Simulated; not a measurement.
C3H4F2OS at 3 levels of theory: results, times and hardware

C3H4F2OS (SMILES FCOC(=S)CF) has 11 atoms, and is taken here as neutral and with spin multiplicity 1. A run at the CCSD(T)/def2-SVP level (122 basis functions) took 23 s, on 2 threads of an Intel Xeon at 2.7 GHz.

Neighbour distances include: C–S 1.63 Å, C–F 1.35 to 1.36 Å, C–O 1.33 to 1.42 Å, C–C 1.51 Å. Single points, run with an electronic-structure code. Each one ran with 2 threads of an Intel Xeon at 2.7 GHz.

Method   Basis                       Energy (hartree)  Correlation energy (hartree)  Wall time  Notes
MP2      def2-TZVPP (284 functions)  −788.73585        −1.38793                      11 s       11 frozen orbitals
CCSD(T)  def2-SVP (122 functions)    −787.88859        −1.15240                      23 s       11 frozen orbitals

No ratio is drawn from the two times, since the runs differ in settings.

Another geometry was used too. Neighbour distances include: C–S 1.62 Å, C–F 1.34 to 1.36 Å, C–O 1.33 to 1.40 Å, C–C 1.51 Å. Single point, computed with an electronic-structure code. Settings: def2-SVP (122 functions); no search from other starts. r²SCAN-D4 took 1.8 s on 2 threads of an Intel Xeon at 2.7 GHz. Result: energy −789.15867 hartree.

The CCSD(T)/def2-SVP run was launched with:
    dft run input.yaml --threads 2 --pin off --max-ram 4350MiB --events-out events.jsonl --progress --plain --runs-dir runs

Times are wall-clock times, each measured once on a shared host, where other jobs can slow it. The program was a development build of December 2026, and later builds may differ in speed. Unless noted, its times include a search for a lower state from other starts. Results belong to these settings; their convergence is not shown here.
